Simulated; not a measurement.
# The cost of calculations on C10H18F4

C10H18F4 (SMILES CCC(F)CC(F)CC(F)CC(C)F) has 32 atoms, and is taken here as neutral and with spin multiplicity 3, which need not be its ground state. A run at the PBE0-D4/def2-SVP level (286 basis functions) needed 58 s, on 4 threads of an Arm Neoverse V2. Every run below took under a minute.

Neighbour distances: C–F 1.39 to 1.40 Å, C–C 1.51 to 1.52 Å, C–H 1.10 to 1.11 Å. Single points, run with an electronic-structure code. Settings: def2-SVP (286 functions); unrestricted; no search from other starts. Each one ran with 4 threads of an Arm Neoverse V2.

| Method | Energy (hartree) | Wall time | Notes |
| --- | --- | --- | --- |
| PBE-D4 | −789.51379 | 22 s | started from an earlier run |
| PBE0-D4 | −789.54602 | 58 s |  |

No ratio is drawn from the two times, since the runs differ in settings.

The PBE0-D4 run was launched with `dft run in.yaml --threads 4 --pin off --events-out ev --progress --plain --max-ram 6963MiB`.

Each time is the wall time of a single run on a shared host, where other jobs can slow it. The times of the program are those of a development build of December 2026. Results belong to these settings; their convergence is not shown here.
